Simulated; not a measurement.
The cost of calculations on CH3F3GeSi

CH3F3GeSi (SMILES [CH3][Ge]([F])=[Si](F)F) has 9 atoms, and is taken here as neutral and with spin multiplicity 1. A run at the r²SCAN-D4/def2-SVP level (121 basis functions) needed 1.5 s, on 2 threads of an Intel Xeon 6975P-C (Granite Rapids).

Neighbour distances include: Ge–Si 2.45 Å, Ge–F 1.83 Å, Ge–C 2.02 Å, Si–F 1.61 Å. Single points, run with an electronic-structure code. Each one ran with 2 threads of an Intel Xeon 6975P-C (Granite Rapids).

Method     Basis                     Energy (hartree)  HOMO–LUMO gap (eV)  Wall time  Notes
r²SCAN-D4  def2-SVP (121 functions)  −2705.23859       1.91                1.5 s      no search from other starts
HF         STO-3G (50 functions)     −2670.60965       –                   0.40 s

No ratio is drawn from the two times, since the runs differ in settings.

The r²SCAN-D4/def2-SVP run was launched with:
    dft run input.yaml --threads 2 --pin off --max-ram 4350MiB --events-out events.jsonl --progress --plain --runs-dir runs

Each time is the wall time of a single run on a host shared with other jobs, which makes it rough. The times of the program are those of a development build of December 2026. Unless noted, its times include a search for a lower state from other starts. The results hold for the settings shown, and need not be converged.
